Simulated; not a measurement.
# C4H7FOSi at 3 levels of theory: results, times and hardware

C4H7FOSi (SMILES O[SiH]1CC=C(F)C1) has 14 atoms, and is taken here as neutral and with spin multiplicity 1. A run at the CCSD(T)/def2-SVP level (137 basis functions) needed 35 s, on 2 threads of an Intel Xeon at 2.7 GHz.

Neighbour distances include: Si–O 1.67 Å, Si–C 1.89 to 1.90 Å, C–F 1.34 Å, C–C 1.34 to 1.51 Å. Single points, run with an electronic-structure code. Each run used 2 threads of an Intel Xeon at 2.7 GHz.
- MP2 (def2-TZVPP, 326 functions; 11 frozen orbitals): 15 s; energy −620.22555 hartree, correlation energy −1.25672 hartree
- CCSD(T) (def2-SVP, 137 functions; 11 frozen orbitals): 35 s; energy −619.55183 hartree, correlation energy −1.08448 hartree

No ratio is drawn from the two times, since the runs differ in settings.

Another geometry was used too. Neighbour distances include: Si–O 1.63 Å, Si–C 1.90 to 1.91 Å, C–F 1.36 Å, C–C 1.32 to 1.50 Å. Single point, run with an electronic-structure code. Settings: def2-SVP (137 functions); no search from other starts. r²SCAN-D4 took 2.5 s on 2 threads of an Intel Xeon at 2.7 GHz. Result: energy −620.68745 hartree.

The CCSD(T)/def2-SVP run was launched with `dft run input.yaml --threads 2 --pin off --max-ram 5220MiB --events-out events.jsonl --progress --plain --runs-dir runs`.

Each time is the wall time of a single run on a shared host, where other jobs can slow it. The times of the program are those of a development build of December 2026. Unless noted, its times include a search for a lower state from other starts. The results hold for the settings shown, and need not be converged.
